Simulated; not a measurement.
CH5AlN at 6 levels of theory: results, times and hardware

CH5AlN (SMILES [CH3][AlH][NH-]) has 8 atoms, and is taken here with a charge of −1 and with spin multiplicity 1. A run at the CCSD(T)/def2-TZVPPD level (207 basis functions) finished in 39 s, on 2 threads of an Intel Xeon Platinum 8259CL (Cascade Lake).

Neighbour distances include: Al–N 1.73 Å, Al–C 2.00 Å, Al–H 1.65 Å, N–H 1.02 Å. Single points, run with an electronic-structure code. Settings: def2-TZVPPD (207 functions). Each one ran with 2 threads of an Intel Xeon Platinum 8259CL (Cascade Lake).

Method     Energy (hartree)  Correlation energy (hartree)  HOMO–LUMO gap (eV)  Wall time  Notes
PBE-D4     −338.10488        –                             –                   2.3 s
r²SCAN-D4  −338.27924        –                             –                   3.7 s
B3LYP-D4   −338.40436        –                             –                   3.2 s
PBE0-D4    −338.13097        –                             4.09                2.9 s
ωB97M-V    −338.29411        –                             –                   9.0 s
CCSD(T)    −337.73228        −0.55645                      –                   39 s       7 frozen orbitals

With matching settings and hardware, r²SCAN-D4 took about 1.6 times as long as PBE-D4, ωB97M-V about 3.9 times and CCSD(T) about 17 times.

The CCSD(T) run was launched with:
    dft run in.yaml --threads 2 --pin off --events-out ev --progress --plain --max-ram 4352MiB

Each time is the wall time of a single run on a host shared with other jobs, which makes it rough. The times of the program are those of a development build of December 2026. Unless noted, its times include a search for a lower state from other starts. The results hold for the settings shown, and need not be converged.
